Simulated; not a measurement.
# ZnNH2Br: results and run times by method

ZnNH2Br (SMILES [NH2][Zn][Br]) has 5 atoms, and is taken here as neutral and with spin multiplicity 3, which need not be its ground state. A run at the MP2/def2-SVPD level (111 basis functions) finished in 58 s, on 1 thread of an Arm Neoverse V1.

Neighbour distances: Zn–Br 2.23 Å, Zn–N 1.82 Å, N–H 1.01 Å. Single points, computed with an electronic-structure code. Settings: unrestricted. Each run used 1 thread of an Arm Neoverse V1.
- PBE (def2-SVPD, 111 functions): 65 s; energy −4408.09564 hartree
- SVWN5 (def2-SVPD, 111 functions): 31 s; energy −4401.92922 hartree
- HF (def2-SVPD, 111 functions): 57 s; energy −4405.17377 hartree
- B3LYP (6-31G*, 90 functions): 38 s; energy −4408.85827 hartree
- MP2 (def2-SVPD, 111 functions; 15 frozen orbitals): 58 s; energy −4405.93747 hartree, correlation energy −0.76370 hartree

No ratio to PBE/def2-SVPD is drawn for B3LYP/6-31G* or MP2/def2-SVPD, because of different settings or searches for a lower state.

The MP2/def2-SVPD run was launched with `dft run molecule.yaml --threads 1 --pin off --max-ram 2610MiB --events-out events.jsonl --progress --plain --runs-dir runs`.

Each time is the wall time of a single run on a host shared with other jobs, which makes it rough. The program was a development build of December 2026, and later builds may differ in speed. Unless noted, its times include a search for a lower state from other starts. The results hold for the settings shown, and need not be converged.
